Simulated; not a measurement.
# The cost of calculations on Si4H7

Si4H7 (SMILES [SiH+]=[SiH][SiH2][SiH3]) has 11 atoms, and is taken here with a charge of +1 and with spin multiplicity 1. A run at the r²SCAN-D4/def2-SVP level (107 basis functions) finished in 1.6 s, on 2 threads of an Intel Xeon Platinum 8375C (Ice Lake). Every run below took under ten seconds.

Neighbour distances: Si–Si 2.31 to 2.38 Å, Si–H 1.46 to 1.50 Å. Single points, computed with an electronic-structure code. Each run used 2 threads of an Intel Xeon Platinum 8375C (Ice Lake).
- r²SCAN-D4 (def2-SVP, 107 functions; no search from other starts): 1.6 s; energy −1161.31970 hartree, HOMO–LUMO gap 1.69 eV
- HF (STO-3G, 43 functions): 0.20 s; energy −1146.26910 hartree

No ratio is drawn from the two times, since the runs differ in settings.

The r²SCAN-D4/def2-SVP run was launched with `dft run input.yaml --threads 2 --pin off --max-ram 4350MiB --events-out events.jsonl --progress --plain --runs-dir runs`.

Each time is the wall time of a single run on a shared host, where other jobs can slow it. The times of the program are those of a development build of December 2026. Unless noted, its times include a search for a lower state from other starts. Results belong to these settings; their convergence is not shown here.
